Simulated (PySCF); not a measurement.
# C4H12Si2 at 2 levels of theory: results, times and hardware

C4H12Si2 (SMILES CC[SiH2]C=C[SiH3]) has 18 atoms, and is taken here as neutral and with spin multiplicity 1. An NMR calculation at the PBE0/pcSseg-1 level (176 basis functions) took 20 s in PySCF, on 1 thread of an Arm Neoverse V2.

Neighbour distances: Si–C 1.88 to 1.91 Å, C–C 1.33 to 1.52 Å, Si–H 1.46 to 1.47 Å, C–H 1.09 Å. NMR calculations with field gradients, run with PySCF 2.14.0 (with in-house routines). Settings: density fitting. Hardware for each run: 1 thread of an Arm Neoverse V2.

| Method | Basis | Mean C shielding (ppm) | Mean H shielding (ppm) | HOMO–LUMO gap (eV) | Wall time | Notes |
| --- | --- | --- | --- | --- | --- | --- |
| KT3 | ANO-RCC-VDZP (152 functions) | 113.0 | 28.39 | 4.95 | 82 s | also a triplet excitation |
| PBE0 | pcSseg-1 (176 functions) | 104.9 | 28.28 | 6.96 | 20 s |  |

No ratio is drawn from the two times, since the runs differ in settings.

Each time is the wall time of a single run on a host shared with other jobs, which makes it rough. Results belong to these settings; their convergence is not shown here.
